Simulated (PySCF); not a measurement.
# Timings for C2HClFS: mPW1PW91 and PBE0

C2HClFS (SMILES FC(Cl)=C[S-]) has 6 atoms, and is taken here with a charge of −1 and with spin multiplicity 1. An NMR calculation at the PBE0/pcSseg-1 level (104 basis functions) finished in 5.8 s in PySCF, on 1 thread of an Arm Neoverse V2. Every run below took under ten seconds.

Neighbour distances include: C–Cl 1.76 Å, C–S 1.69 Å, C–F 1.36 Å, C–C 1.34 Å. NMR calculations, computed with PySCF 2.14.0 (with in-house routines). Settings: density fitting.
- PBE0 (pcSseg-1, 104 functions; also field gradients): 5.8 s on 1 thread of an Arm Neoverse V2; mean C shielding 46.6 ppm, mean H shielding 24.91 ppm, HOMO–LUMO gap 5.57 eV
- mPW1PW91 (6-31G*, 80 functions): 4.5 s on 1 thread of an Arm Neoverse V1; mean C shielding 68.0 ppm, mean H shielding 26.35 ppm, HOMO–LUMO gap 5.45 eV

No ratio is drawn from the two times, since the runs differ in hardware and settings.

Times are wall-clock times, each measured once on a host shared with other jobs, which makes it rough. The results hold for the settings shown, and need not be converged.
